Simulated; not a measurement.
# How long does r²SCAN take for Si2NHOF2?

Si2NHOF2 (SMILES O=[Si](F)[NH+]=[Si]F) has 7 atoms, and is taken here with a charge of +1 and with spin multiplicity 2. A run at the r²SCAN-D4/def2-SVP level (97 basis functions) needed 2.9 s, on 2 threads of an Intel Xeon Platinum 8259CL (Cascade Lake). Every run below took under ten seconds.

Neighbour distances: Si–F 1.57 Å, Si–O 1.49 Å, Si–N 1.68 to 1.80 Å, N–H 1.02 Å. Single points, run with an electronic-structure code. Settings: unrestricted. Hardware for each run: 2 threads of an Intel Xeon Platinum 8259CL (Cascade Lake).

| Method | Basis | Energy (hartree) | Wall time | Notes |
| --- | --- | --- | --- | --- |
| r²SCAN-D4 | def2-SVP (97 functions) | −908.40149 | 2.9 s | no search from other starts |
| HF | STO-3G (39 functions) | −895.23139 | 2.0 s |  |

No cost ratio is given, since the runs differ in settings. ⟨S²⟩ of the unrestricted determinant reaches 1.09, against 0.75 for a pure spin state.

The r²SCAN-D4/def2-SVP run was launched with `dft run input.yaml --threads 2 --pin off --max-ram 4350MiB --events-out events.jsonl --progress --plain --runs-dir runs`.

Times are wall-clock times, each measured once on a shared host, where other jobs can slow it. The times of the program are those of a development build of December 2026. Unless noted, its times include a search for a lower state from other starts. Results belong to these settings; their convergence is not shown here.
